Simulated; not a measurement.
# Y2 at 10 levels of theory: results, times and hardware

Y2 (SMILES [Y][Y]) has 2 atoms, and is taken here as neutral and with spin multiplicity 1. A run at the CCSD(T)/def2-QZVPP level (162 basis functions) took 62 s, on one NVIDIA H100 GPU and 2 threads of an AMD EPYC 7R13 (Zen 3). Every run below took under five minutes.

Neighbour distances: Y–Y 3.24 Å. Single points, run with an electronic-structure code. Settings: core potential.

| Method | Basis | Energy (hartree) | Correlation energy (hartree) | HOMO–LUMO gap (eV) | Wall time | Hardware | Notes |
| --- | --- | --- | --- | --- | --- | --- | --- |
| BLYP-D4 | def2-TZVPP (112 functions) | −76.41266 | – | – | 14 s | 2 threads, AMD EPYC 7R13 (Zen 3) |  |
| revPBE-D4 | def2-TZVPP (112 functions) | −76.53016 | – | – | 15 s | 2 threads, AMD EPYC 7R13 (Zen 3) |  |
| B97M-V | def2-TZVPP (112 functions) | −76.48249 | – | 0.03 | 46 s | 2 threads, AMD EPYC 7R13 (Zen 3) |  |
| r²SCAN-D4 | def2-TZVPP (112 functions) | −76.47056 | – | 0.11 | 29 s | 2 threads, AMD EPYC 7R13 (Zen 3) | also forces |
| CAM-B3LYP-D4 | def2-TZVPP (112 functions) | −76.37381 | – | 3.34 | 5.0 s | 2 threads, AMD EPYC 7R13 (Zen 3) |  |
| HSE06-D4 | def2-TZVPP (112 functions) | −76.43293 | – | 0.66 | 14 s | 2 threads, AMD EPYC 7R13 (Zen 3) |  |
| PBE0-D4 | def2-TZVPP (112 functions) | −76.43409 | – | 1.38 | 7.0 s | 2 threads, AMD EPYC 7R13 (Zen 3) |  |
| PBE-QIDH | def2-TZVPP (112 functions) | −76.31701 | – | – | 6.5 s | 2 threads, AMD EPYC 7R13 (Zen 3) | no frozen orbitals |
| CCSD(T) | def2-TZVPP (112 functions) | −76.14066 | −0.53653 | – | 74 s | 2 threads, AMD EPYC 7R13 (Zen 3) | no frozen orbitals |
| CCSD(T) | def2-QZVPP (162 functions) | −76.24702 | −0.64147 | – | 62 s | 1 × NVIDIA H100 + 2 threads, AMD EPYC 7R13 (Zen 3) | no frozen orbitals |

At the same numerical settings on the same kind of machine, PBE0-D4/def2-TZVPP took about 0.50 times as long as BLYP-D4/def2-TZVPP, PBE-QIDH/def2-TZVPP about 0.47 times and CCSD(T)/def2-TZVPP about 5.2 times. A ratio under one can come from fewer iterations or a quieter host. No ratio to BLYP-D4/def2-TZVPP is drawn for r²SCAN-D4/def2-TZVPP or CCSD(T)/def2-QZVPP, since the runs differ in hardware or settings. The T1 diagnostic reaches 0.046, so coupled cluster is less dependable here than usual.

Another geometry was used too. Neighbour distances: Y–Y 3.42 Å. The geometry need not be a minimum. Single point, computed with an electronic-structure code. Settings: def2-SVP (62 functions); no search from other starts; core potential. CCSDT (no frozen orbitals) took 71 s on 2 threads of an AMD EPYC 7R13 (Zen 3). Result: energy −75.95201 hartree, correlation energy −0.37468 hartree.

The T1 diagnostic reaches 0.051, so coupled cluster is less dependable here than usual.

The CCSD(T)/def2-QZVPP run was launched with `dft run in.yaml --threads 2 --pin off --events-out ev --progress --plain --max-ram 32768MiB --backend cuda --devices 0, --max-vram 18GiB`.

Each time is the wall time of a single run on a shared host, where other jobs can slow it. Other jobs may have used the GPU too. The times of the program are those of a development build of December 2026. Unless noted, its times include a search for a lower state from other starts. Results belong to these settings; their convergence is not shown here.
